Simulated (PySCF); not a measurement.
# C10H14F4: results and run times by method

C10H14F4 (SMILES FCC1CC=C(CC(F)(F)F)CCC1) has 28 atoms, and is taken here as neutral and with spin multiplicity 1. An NMR calculation at the PBE0/pcSseg-1 level (308 basis functions) needed 80 s in PySCF, on 2 threads of an Intel Xeon Platinum 8488C (Sapphire Rapids). Every run below took under five minutes.

Neighbour distances: C–F 1.34 to 1.38 Å, C–C 1.34 to 1.54 Å, C–H 1.10 to 1.11 Å. NMR calculations, computed with PySCF 2.14.0 (with in-house routines). Settings: pcSseg-1 (308 functions); density fitting. Each run used 2 threads of an Intel Xeon Platinum 8488C (Sapphire Rapids).

| Method | Mean C shielding (ppm) | Mean H shielding (ppm) | HOMO–LUMO gap (eV) | Wall time | Notes |
| --- | --- | --- | --- | --- | --- |
| PBE0 | 111.3 | 28.69 | 7.06 | 80 s | also field gradients |
| ωB97X-D | 111.6 | 28.85 | 10.69 | 96 s |  |

No ratio is drawn from the two times, since the runs differ in settings.

Each time is the wall time of a single run on a shared host, where other jobs can slow it. The results hold for the settings shown, and need not be converged.
